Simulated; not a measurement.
# What r²SCAN and CCSD(T) cost for SnN2F

SnN2F (SMILES [F][Sn]1=[N][N-]1) has 4 atoms, and is taken here with a charge of −1 and with spin multiplicity 1. A run at the CCSD(T)/def2-SVPD level (95 basis functions) needed 14 s, on 1 thread of an Arm Neoverse V2. Every run below took under a minute.

Neighbour distances: Sn–F 2.09 Å, Sn–N 2.48 Å, N–N 1.16 Å. Single points, computed with an electronic-structure code. Settings: core potential. Hardware for each run: 1 thread of an Arm Neoverse V2.

| Method | Basis | Energy (hartree) | Correlation energy (hartree) | HOMO–LUMO gap (eV) | Wall time | Notes |
| --- | --- | --- | --- | --- | --- | --- |
| PBE0 | def2-TZVPD (170 functions) | −423.59030 | – | 2.90 | 5.1 s | also forces |
| MP2 | def2-TZVPPD (170 functions) | −422.79209 | −0.98980 | – | 4.8 s | 7 frozen orbitals |
| CCSD(T) | def2-SVPD (95 functions) | −422.24556 | −0.70045 | – | 14 s | 7 frozen orbitals |

No ratio to PBE0/def2-TZVPD is drawn for MP2/def2-TZVPPD or CCSD(T)/def2-SVPD, since the runs differ in settings. The highest filled level lies above zero in at least one run, where the extra charge is then held only by the finite basis.

Another geometry was used too. Neighbour distances: Sn–F 2.25 Å, Sn–N 2.21 Å, N–N 1.21 Å. Single point, run with an electronic-structure code. Settings: def2-SVPD (95 functions); no search from other starts; core potential. r²SCAN-D4 took 1.9 s on 1 thread of an Arm Neoverse V2. Result: energy −423.52785 hartree.

The CCSD(T)/def2-SVPD run was launched with `dft run input.yaml --threads 1 --pin off --max-ram 2610MiB --events-out events.jsonl --progress --plain --runs-dir runs`.

Each time is the wall time of a single run on a shared host, where other jobs can slow it. The program was a development build of December 2026, and later builds may differ in speed. Unless noted, its times include a search for a lower state from other starts. Results belong to these settings; their convergence is not shown here.
